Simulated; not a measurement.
# What PBE and CCSD(T) cost for CH3FO

CH3FO (SMILES C=O.F) has 6 atoms, and is taken here as neutral and with spin multiplicity 1. A run at the CCSD(T)/def2-TZVPPD level (168 basis functions) needed 22 s, on 2 threads of an Arm Neoverse V2. Every run below took under a minute.

Neighbour distances: C–O 1.20 Å, F–H 0.94 Å, C–H 1.10 Å. No bond of normal length joins HF and CH2O, which come within 1.69 Å. Single points, run with an electronic-structure code. Hardware for each run: 2 threads of an Arm Neoverse V2.

| Method | Basis | Energy (hartree) | Correlation energy (hartree) | HOMO–LUMO gap (eV) | Wall time | Notes |
| --- | --- | --- | --- | --- | --- | --- |
| BLYP-D4 | def2-TZVPPD (168 functions) | −215.03020 | – | – | 1.1 s |  |
| PBE-D4 | def2-TZVPPD (168 functions) | −214.83264 | – | – | 1.0 s |  |
| B97M-V | def2-TZVPPD (168 functions) | −214.99214 | – | – | 4.2 s |  |
| r²SCAN-D4 | def2-TZVPPD (168 functions) | −214.95038 | – | – | 1.9 s |  |
| B3LYP-D4 | def2-TZVPPD (168 functions) | −215.06651 | – | – | 1.5 s |  |
| PBE0-D4 | def2-TZVPPD (168 functions) | −214.83117 | – | 6.73 | 1.3 s |  |
| ωB97M-V | def2-TZVPPD (168 functions) | −214.98663 | – | – | 4.0 s |  |
| B2PLYP | def2-TZVPPD (168 functions) | −214.92343 | – | – | 2.4 s | 3 frozen orbitals |
| MP2 | def2-QZVPPD (294 functions) | −214.72644 | −0.72338 | – | 6.5 s | 3 frozen orbitals |
| CCSD(T) | def2-TZVPPD (168 functions) | −214.70136 | −0.70714 | – | 22 s | 3 frozen orbitals |

With matching settings and hardware, ωB97M-V/def2-TZVPPD took about 4.0 times as long as PBE-D4/def2-TZVPPD, B2PLYP/def2-TZVPPD about 2.4 times and CCSD(T)/def2-TZVPPD about 22 times. No ratio to PBE-D4/def2-TZVPPD is drawn for MP2/def2-QZVPPD, since the runs differ in settings.

The CCSD(T)/def2-TZVPPD run was launched with `dft run in.yaml --threads 2 --pin off --events-out ev --progress --plain --max-ram 5222MiB`.

Times are wall-clock times, each measured once on a host shared with other jobs, which makes it rough. The program was a development build of December 2026, and later builds may differ in speed. Unless noted, its times include a search for a lower state from other starts. The results hold for the settings shown, and need not be converged.
